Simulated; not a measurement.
# CrB at 8 levels of theory: results, times and hardware

CrB has 2 atoms, and is taken here as neutral and with spin multiplicity 4, which need not be its ground state. A run at the RPA@PBE/def2-SVP level (45 basis functions) finished in 21 s, on 1 thread of an AMD EPYC 7R13 (Zen 3). Every run below took under a minute.

Neighbour distances: Cr–B 2.12 Å. Single points, computed with an electronic-structure code. Settings: def2-SVP (45 functions); unrestricted. Each run used 1 thread of an AMD EPYC 7R13 (Zen 3).

| Method | Energy (hartree) | Correlation energy (hartree) | Dipole (D) | Wall time | Notes |
| --- | --- | --- | --- | --- | --- |
| PBE | −1068.68089 | – | – | 17 s |  |
| r²SCAN | −1068.91749 | – | 4.78 | 40 s | also forces |
| HF | −1067.69325 | – | – | 3.8 s |  |
| B3LYP | −1068.97635 | – | – | 8.5 s |  |
| BHLYP | −1068.91066 | – | – | 16 s |  |
| PBE0 | −1068.70639 | – | 5.05 | 7.0 s | also forces |
| B2PLYP | −1068.63420 | – | – | 15 s | 10 frozen orbitals |
| RPA@PBE | −1067.92830 | −0.31037 | – | 21 s | 10 frozen orbitals |

No ratio to PBE is drawn for the higher levels, because of different settings or searches for a lower state. ⟨S²⟩ of the unrestricted determinant reaches 5.71, against 3.75 for a pure spin state.

The RPA@PBE run was launched with `dft run in.yaml --threads 1 --pin off --events-out ev --progress --plain --max-ram 4096MiB --backend cpu`.

Each time is the wall time of a single run on a host shared with other jobs, which makes it rough. The times of the program are those of a development build of December 2026. Unless noted, its times include a search for a lower state from other starts. Results belong to these settings; their convergence is not shown here.
